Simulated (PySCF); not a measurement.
# Timings for C5H7Cl: BLYP, PBE0 and more

C5H7Cl (SMILES ClC12CCC1C2) has 13 atoms, and is taken here as neutral and with spin multiplicity 1. An NMR calculation at the PBE0/pcSseg-1 level (144 basis functions) finished in 16 s in PySCF, on 1 thread of an Arm Neoverse V1. Every run below took under a minute.

Neighbour distances: C–Cl 1.74 Å, C–C 1.49 to 1.55 Å, C–H 1.08 to 1.09 Å. NMR calculations, run with PySCF 2.14.0 (with in-house routines). Settings: density fitting. Each one ran with 1 thread of an Arm Neoverse V1.
- BLYP (STO-3G, 41 functions; continuum solvent, dimethylsulfoxide): 3.6 s; mean C shielding 196.1 ppm, mean H shielding 31.43 ppm, HOMO–LUMO gap 7.84 eV
- PBE0 (pcSseg-1, 144 functions; also field gradients): 16 s; mean C shielding 154.9 ppm, mean H shielding 30.11 ppm, HOMO–LUMO gap 8.46 eV
- ωB97X-D (Sadlej pVTZ, 215 functions; continuum solvent, methanol; also field gradients): 31 s; mean C shielding 165.8 ppm, mean H shielding 30.15 ppm, HOMO–LUMO gap 10.26 eV

No ratio to BLYP/STO-3G is drawn for PBE0/pcSseg-1 or ωB97X-D, since the runs differ in settings.

Times are wall-clock times, each measured once on a shared host, where other jobs can slow it. The results hold for the settings shown, and need not be converged.
